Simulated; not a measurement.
# Timings for Ga16P15N: PBEsol and r²SCAN

The system is a periodic cell of composition Ga16P15N. A run at the r²SCAN level (64 atoms, 1×1×1 shifted k mesh) took 6.0 s, on one NVIDIA GB300 GPU and 8 threads of an Arm Neoverse V2. Every run below took under a minute.

Cell: 64 atoms, edges of 10.757 Å, angles of 90°, 19.45 Å³ per atom. Single point with forces, populations and analysis of states, run with an electronic-structure code. Settings: plane waves to 500 eV with PAW; a 1×1×1 shifted k mesh; no spin polarisation; symmetry off. r²SCAN took 6.0 s on one NVIDIA GB300 GPU and 8 threads of an Arm Neoverse V2. Result: gap 1.98 eV, largest force 0.049 eV/Å.

Starting cell: 64 atoms, space group P1, edges of 10.764 Å, angles of 90°, 19.49 Å³ per atom. Relaxation of the atoms and part of the cell, run with an electronic-structure code. Further output: populations. Settings: plane waves to 420 eV with PAW; a 1×1×1 shifted k mesh; no spin polarisation; symmetry off. PBEsol took 10 s on one NVIDIA GB300 GPU and 8 threads of an Arm Neoverse V2. Result: relaxed volume 19.45 Å³/atom, gap 1.59 eV.

The r²SCAN run was launched with `dft run in.yaml --threads 8 --pin off --max-ram 118750MiB --runs-dir r --events-out ev --progress --plain --backend cuda --devices 0,`.

Each time is the wall time of a single run on a host shared with other jobs, which makes it rough. Other jobs may have used the GPU too. The times of the program are those of a development build of December 2026. Gaps are read on the k mesh, which can miss the band edges. Results belong to these settings; their convergence is not shown here.
